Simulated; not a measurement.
# The cost of calculations on MgIr2Si

The system is a crystal of composition MgIr2Si. A relaxation of cell and atoms at the r²SCAN level (4 atoms, 14×14×14 k mesh) needed 54 s, on 1 thread of an Intel Xeon Platinum 8488C (Sapphire Rapids). Every run below took under a minute.

Starting cell: 4 atoms, space group Fm-3m, edges of 4.264 Å, angles of 60°, 13.71 Å³ per atom. Relaxations of cell and atoms, computed with an electronic-structure code. Settings: a 14×14×14 k mesh; no spin polarisation. Each run used 1 thread of an Intel Xeon Platinum 8488C (Sapphire Rapids).
- PBE (plane waves to 420 eV with PAW): 15 s; relaxed volume 13.69 Å³/atom, no gap
- r²SCAN (plane waves to 500 eV with PAW): 54 s; relaxed volume 13.35 Å³/atom, no gap

No ratio is drawn from the two times, since the runs differ in settings.

The r²SCAN run was launched with `dft run input.yaml --threads 1 --pin off --max-ram 2560MiB --backend cpu --events-out ev --progress --plain --runs-dir out`.

Times are wall-clock times, each measured once on a host shared with other jobs, which makes it rough. The program was a development build of December 2026, and later builds may differ in speed. Results belong to these settings; their convergence is not shown here.
